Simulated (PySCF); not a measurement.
# What PBE0 and B3LYP cost for C3H11NSi

C3H11NSi (SMILES CN[SiH](C)C) has 16 atoms, and is taken here as neutral and with spin multiplicity 1. An NMR calculation at the B3LYP/pcSseg-1 level (147 basis functions) took 12 s in PySCF, on 1 thread of an Arm Neoverse V1. Every run below took under a minute.

Neighbour distances include: Si–N 1.74 Å, Si–C 1.88 Å, C–N 1.44 Å, Si–H 1.50 Å. NMR calculations, run with PySCF 2.14.0 (with in-house routines). Settings: pcSseg-1 (147 functions); density fitting. Each one ran with 1 thread of an Arm Neoverse V1.
- B3LYP: 12 s; mean C shielding 169.2 ppm, mean H shielding 30.27 ppm, HOMO–LUMO gap 7.14 eV
- PBE0 (also field gradients and fields on a grid): 19 s; mean C shielding 174.6 ppm, mean H shielding 30.15 ppm, HOMO–LUMO gap 7.70 eV

No cost ratio is given, since the runs differ in settings.

Times are wall-clock times, each measured once on a shared host, where other jobs can slow it. Results belong to these settings; their convergence is not shown here.
